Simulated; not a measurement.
# MgSi15C16 at 4 levels of theory: results, times and hardware

The system is a supercell of composition MgSi15C16 with a charge of +1 per cell. A run at the HSE06 level (32 atoms, 1×1×1 shifted k mesh) took 38 s, on one NVIDIA H100 GPU and 2 threads of an AMD EPYC 7R13 (Zen 3), building on an earlier run.

Cell: 32 atoms, edges of 7.586 Å, angles of 109.5°, 10.50 Å³ per atom. Single points with forces, run with an electronic-structure code. Settings: a 1×1×1 shifted k mesh; spin-polarised; total moment held. Each one ran with one NVIDIA H100 GPU and 2 threads of an AMD EPYC 7R13 (Zen 3).

| Method | Basis | Gap (eV) | Largest force (eV/Å) | Net moment (μB) | Wall time | Notes |
| --- | --- | --- | --- | --- | --- | --- |
| LDA | PAW (an earlier set), 420 eV | 0.25 | 0.087 | 1.00 | 6.3 s |  |
| PBE | PAW (an earlier set), 550 eV | 0.39 | 0.002 | 1.00 | 5.1 s |  |
| r²SCAN | PAW (an earlier set), 500 eV | 0.70 | 0.139 | 1.00 | 12 s |  |
| HSE06 | PAW (an earlier set), 420 eV | – | 0.261 | – | 38 s | started from an earlier run; also populations, field gradients and analysis of states |

No ratio to PBE is drawn for r²SCAN or HSE06, since the runs differ in settings. At one k point in this cell, the results of HSE06 may be off.

Times are wall-clock times, each measured once on a host shared with other jobs, which makes it rough. Other jobs may have used the GPU too. The times of the program are those of a development build of December 2026. With spin, its times can include a search for a lower state. Gaps lie between the cell's highest filled and lowest empty level on the k mesh. The 1×1×1 mesh is coarse, and a denser one would cost more. The results hold for the settings shown, and need not be converged.
